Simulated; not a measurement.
# C4H5FSSi at 3 levels of theory: results, times and hardware

C4H5FSSi (SMILES Fc1cc([SiH3])cs1) has 12 atoms, and is taken here as neutral and with spin multiplicity 1. A run at the CCSD(T)/def2-SVP level (131 basis functions) needed 49 s, on 2 threads of an Intel Xeon at 2.5 GHz (Skylake/Cascade Lake). Every run below took under a minute.

Neighbour distances include: C–S 1.74 Å, Si–C 1.87 Å, C–F 1.33 Å, C–C 1.36 to 1.44 Å. Single points, run with an electronic-structure code. Hardware for each run: 2 threads of an Intel Xeon at 2.5 GHz (Skylake/Cascade Lake).
- MP2 (def2-TZVPP, 309 functions; 15 frozen orbitals): 37 s; energy −941.54624 hartree, correlation energy −1.17474 hartree
- CCSD(T) (def2-SVP, 131 functions; 15 frozen orbitals): 49 s; energy −940.85283 hartree, correlation energy −1.02144 hartree

No cost ratio is given, since the runs differ in settings.

Another geometry was used too. Neighbour distances include: C–S 1.72 to 1.73 Å, Si–C 1.88 Å, C–F 1.34 Å, C–C 1.35 to 1.42 Å. Single point, run with an electronic-structure code. Settings: def2-SVP (131 functions); no search from other starts. r²SCAN-D4 took 12 s on 2 threads of an Intel Xeon at 2.5 GHz (Skylake/Cascade Lake). Result: energy −942.33873 hartree, HOMO–LUMO gap 4.63 eV.

The CCSD(T)/def2-SVP run was launched with `dft run input.yaml --threads 2 --pin off --max-ram 5220MiB --events-out events.jsonl --progress --plain --runs-dir runs`.

Times are wall-clock times, each measured once on a shared host, where other jobs can slow it. The program was a development build of December 2026, and later builds may differ in speed. Unless noted, its times include a search for a lower state from other starts. Results belong to these settings; their convergence is not shown here.
